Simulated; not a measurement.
# C2H7OY: results and run times by method

C2H7OY has 11 atoms, and is taken here as neutral and with spin multiplicity 1. A run at the CCSD(T)/def2-SVP level (108 basis functions) took 15 s, on 2 threads of an Arm Neoverse V1. Every run below took under a minute.

Neighbour distances include: Y–O 2.00 Å, Y–C 2.34 Å, C–O 1.38 Å, Y–H 2.01 Å. Single points, run with an electronic-structure code. Settings: core potential. Hardware for each run: 2 threads of an Arm Neoverse V1.

| Method | Basis | Energy (hartree) | Correlation energy (hartree) | Wall time | Notes |
| --- | --- | --- | --- | --- | --- |
| MP2 | def2-TZVPP (247 functions) | −193.51282 | −0.86314 | 4.8 s | 3 frozen orbitals |
| CCSD(T) | def2-SVP (108 functions) | −193.18635 | −0.72678 | 15 s | 3 frozen orbitals |

No ratio is drawn from the two times, since the runs differ in settings.

The CCSD(T)/def2-SVP run was launched with `dft run input.yaml --threads 2 --pin off --max-ram 5220MiB --events-out events.jsonl --progress --plain --runs-dir runs`.

Times are wall-clock times, each measured once on a shared host, where other jobs can slow it. The times of the program are those of a development build of December 2026. Unless noted, its times include a search for a lower state from other starts. Results belong to these settings; their convergence is not shown here.
